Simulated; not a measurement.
What PBE and CCSD(T) cost for SiN2H4

SiN2H4 (SMILES N#N.[SiH4]) has 7 atoms, and is taken here as neutral and with spin multiplicity 1. A run at the CCSD(T)/def2-TZVPPD level (190 basis functions) finished in 24 s, on 2 threads of an Arm Neoverse V2. Every run below took under a minute.

Neighbour distances: N–N 1.09 Å, Si–H 1.48 to 1.49 Å. No bond of normal length joins N2 and SiH4, which come within 3.39 Å. Single points, run with an electronic-structure code. Each run used 2 threads of an Arm Neoverse V2.

Method     Basis                        Energy (hartree)  Correlation energy (hartree)  HOMO–LUMO gap (eV)  Wall time  Notes
PBE-D4     def2-TZVPPD (190 functions)  −401.17704        –                             –                   1.2 s
revPBE-D4  def2-TZVPPD (190 functions)  −401.38104        –                             –                   1.2 s
B97M-V     def2-TZVPPD (190 functions)  −401.36675        –                             –                   4.6 s
r²SCAN-D4  def2-TZVPPD (190 functions)  −401.36792        –                             –                   2.4 s
HSE06-D4   def2-TZVPPD (190 functions)  −401.19332        –                             –                   1.8 s
PBE0-D4    def2-TZVPPD (190 functions)  −401.20603        –                             9.20                1.6 s
ωB97M-V    def2-TZVPPD (190 functions)  −401.40006        –                             –                   6.0 s
B2PLYP     def2-TZVPPD (190 functions)  −401.26422        –                             –                   2.8 s      7 frozen orbitals
MP2        def2-QZVPPD (334 functions)  −400.81235        −0.55079                      –                   7.5 s      7 frozen orbitals
CCSD(T)    def2-TZVPPD (190 functions)  −400.81617        −0.56811                      –                   24 s       7 frozen orbitals

At the same numerical settings on the same kind of machine, ωB97M-V/def2-TZVPPD took about 4.8 times as long as PBE-D4/def2-TZVPPD, B2PLYP/def2-TZVPPD about 2.2 times and CCSD(T)/def2-TZVPPD about 19 times. No ratio to PBE-D4/def2-TZVPPD is drawn for MP2/def2-QZVPPD, since the runs differ in settings.

The CCSD(T)/def2-TZVPPD run was launched with:
    dft run in.yaml --threads 2 --pin off --events-out ev --progress --plain --max-ram 5222MiB

Each time is the wall time of a single run on a host shared with other jobs, which makes it rough. The program was a development build of December 2026, and later builds may differ in speed. Unless noted, its times include a search for a lower state from other starts. The results hold for the settings shown, and need not be converged.
